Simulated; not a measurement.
# Timings for CH2BFO: LDA, CCSD(T) and more

CH2BFO (SMILES FB1CO1) has 6 atoms, and is taken here as neutral and with spin multiplicity 1. A run at the CCSD(T)/def2-TZVPP level (152 basis functions) needed 7.5 s, on 2 threads of an Intel Xeon Platinum 8488C (Sapphire Rapids). Every run below took under ten seconds.

Neighbour distances include: B–F 1.31 Å, C–O 1.53 Å, B–O 1.32 Å, B–C 1.50 Å. Single points, run with an electronic-structure code. Each one ran with 2 threads of an Intel Xeon Platinum 8488C (Sapphire Rapids).

| Method | Basis | Energy (hartree) | Correlation energy (hartree) | HOMO–LUMO gap (eV) | Dipole (D) | Wall time | Notes |
| --- | --- | --- | --- | --- | --- | --- | --- |
| LDA | def2-TZVPP (152 functions) | −237.56426 | – | 6.59 | – | 0.60 s |  |
| revPBE-D4 | def2-TZVPP (152 functions) | −239.30693 | – | 6.78 | – | 0.95 s |  |
| B97M-V | def2-TZVPP (152 functions) | −239.32771 | – | 7.46 | – | 2.6 s |  |
| r²SCAN-D4 | def2-TZVPP (152 functions) | −239.25575 | – | 7.46 | 1.55 | 1.6 s | also forces |
| HSE06-D4 | def2-TZVPP (152 functions) | −239.10528 | – | 8.40 | – | 1.3 s |  |
| PBE0-D4 | def2-TZVPP (152 functions) | −239.11653 | – | 9.18 | – | 1.1 s |  |
| r²SCAN0-D4 | def2-TZVPP (152 functions) | −239.22364 | – | 9.73 | – | 1.8 s |  |
| B2PLYP | def2-TZVPP (152 functions) | −239.21462 | – | – | – | 2.0 s | 4 frozen orbitals |
| MP2 | def2-QZVPP (288 functions) | −238.97286 | −0.79772 | – | – | 6.5 s | 4 frozen orbitals |
| RPA@PBE | def2-TZVPP (152 functions) | −239.25966 | −1.13956 | – | – | 2.9 s | 4 frozen orbitals |
| CCSD(T) | def2-TZVPP (152 functions) | −238.94164 | −0.77753 | – | – | 7.5 s | 4 frozen orbitals |

On like hardware and at like settings, B2PLYP/def2-TZVPP took about 0.78 times as long as B97M-V/def2-TZVPP, RPA@PBE/def2-TZVPP about 1.1 times and CCSD(T)/def2-TZVPP about 2.9 times. A ratio under one can come from fewer iterations or a quieter host. No ratio to B97M-V/def2-TZVPP is drawn for MP2/def2-QZVPP, since the runs differ in settings.

The CCSD(T)/def2-TZVPP run was launched with `dft run in.yaml --threads 2 --pin off --events-out ev --progress --plain --max-ram 4352MiB`.

Times are wall-clock times, each measured once on a shared host, where other jobs can slow it. The program was a development build of December 2026, and later builds may differ in speed. Unless noted, its times include a search for a lower state from other starts. The results hold for the settings shown, and need not be converged.
